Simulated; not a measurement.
# How long does CCSD(T) take for CH2FNaS?

CH2FNaS has 6 atoms, and is taken here as neutral and with spin multiplicity 1. A run at the CCSD(T)/def2-TZVPP level (164 basis functions) took 2.0 min, on 2 threads of an AMD EPYC (Zen 3). Every run below took under five minutes.

Neighbour distances include: Na–S 2.91 Å, C–S 1.62 Å, Na–F 1.77 Å, Na–C 2.77 Å. Single points, computed with an electronic-structure code. Each run used 2 threads of an AMD EPYC (Zen 3).
- r²SCAN-D4 (def2-SVP, 71 functions; no search from other starts): 3.6 s; energy −699.21470 hartree
- HF (STO-3G, 30 functions): 0.79 s; energy −689.51930 hartree

No ratio is drawn from the two times, since the runs differ in settings.

Another geometry was used too. Neighbour distances include: Na–S 2.91 Å, C–S 1.63 Å, Na–F 1.95 Å, Na–C 2.74 Å. Single point, computed with an electronic-structure code. Settings: def2-TZVPP (164 functions). CCSD(T) (8 frozen orbitals) took 2.0 min on 2 threads of an AMD EPYC (Zen 3). Result: energy −698.75340 hartree, correlation energy −0.84258 hartree.

The CCSD(T)/def2-TZVPP run was launched with `dft run input.yaml --threads 2 --pin off --max-ram 4350MiB --events-out events.jsonl --progress --plain --runs-dir runs`.

Times are wall-clock times, each measured once on a host shared with other jobs, which makes it rough. The times of the program are those of a development build of December 2026. Unless noted, its times include a search for a lower state from other starts. Results belong to these settings; their convergence is not shown here.
